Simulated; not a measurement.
What PBE and CCSD(T) cost for C6H18Al2O3

C6H18Al2O3 has 29 atoms, and is taken here as neutral and with spin multiplicity 1. A run at the CCSD(T)/def2-TZVP level (442 basis functions) needed 46 s, on one NVIDIA H100 GPU and 4 threads of an AMD EPYC 7R13 (Zen 3). Every run below took under a minute.

Neighbour distances include: Al–Al 2.72 Å, Al–O 1.71 to 1.87 Å, Al–C 1.97 to 2.19 Å, C–C 1.53 Å. Single points, run with an electronic-structure code. Each one ran with one NVIDIA H100 GPU and 4 threads of an AMD EPYC 7R13 (Zen 3).

Method     Basis                      Energy (hartree)  Dipole (D)  Wall time  Notes
LDA        def2-TZVPP                 −944.46023        1.17        3.9 s      also forces
PBE-D4     def2-TZVPP                 −949.61407        1.17        3.9 s      also forces
B97M-V     def2-TZVPP                 −950.27790        1.20        6.4 s      also forces
r²SCAN-D4  def2-TZVPP                 −950.15401        1.21        3.9 s      also forces
B3LYP-D4   def2-TZVPP                 −950.55654        1.24        4.4 s      also forces
PBE0-D4    def2-TZVPP                 −949.70772        1.23        4.4 s      also forces
ωB97M-V    def2-TZVPP                 −950.21712        1.25        6.9 s      also forces
B2PLYP     def2-TZVPP                 −949.84439        –           5.2 s
MP2        def2-TZVPP                 −948.51786        –           3.1 s
CCSD(T)    def2-TZVP (442 functions)  −948.62342        –           46 s

No ratio to PBE-D4/def2-TZVPP is drawn for the higher levels, because of different settings or a GPU on a shared host.

Each time is the wall time of a single run on a host shared with other jobs, which makes it rough. Other jobs may have used the GPU too. The program was a development build of December 2026, and later builds may differ in speed. Unless noted, its times include a search for a lower state from other starts. The results hold for the settings shown, and need not be converged.
